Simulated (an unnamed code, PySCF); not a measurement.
# The cost of calculations on Si3AsH9O

Si3AsH9O (SMILES [SiH3]O[SiH]([SiH3])[AsH2]) has 14 atoms, and is taken here as neutral and with spin multiplicity 1. An NMR calculation at the PBE0/pcSseg-1 level (175 basis functions) finished in 37 s in PySCF, on 1 thread of an Arm Neoverse N1.

Neighbour distances include: Si–As 2.34 Å, Si–Si 2.32 Å, Si–O 1.61 to 1.64 Å, As–H 1.50 to 1.51 Å. NMR calculation with field gradients, computed with PySCF 2.14.0 (with in-house routines). Settings: pcSseg-1 (175 functions); density fitting. PBE0 took 37 s on 1 thread of an Arm Neoverse N1. Result: mean H shielding 27.72 ppm, HOMO–LUMO gap 6.73 eV.

Another geometry was used too. Neighbour distances include: Si–As 2.33 Å, Si–Si 2.32 Å, Si–O 1.62 to 1.64 Å, As–H 1.50 to 1.51 Å. Single point with forces, computed with the unnamed code. Settings: aug-cc-pVTZ (462 functions); BLYP. Result: energy −3185.16867 hartree, HOMO–LUMO gap 4.71 eV, dipole 0.23 D.

Each time is the wall time of a single run on a host shared with other jobs, which makes it rough. The unnamed code was a development build of December 2026. The results hold for the settings shown, and need not be converged.
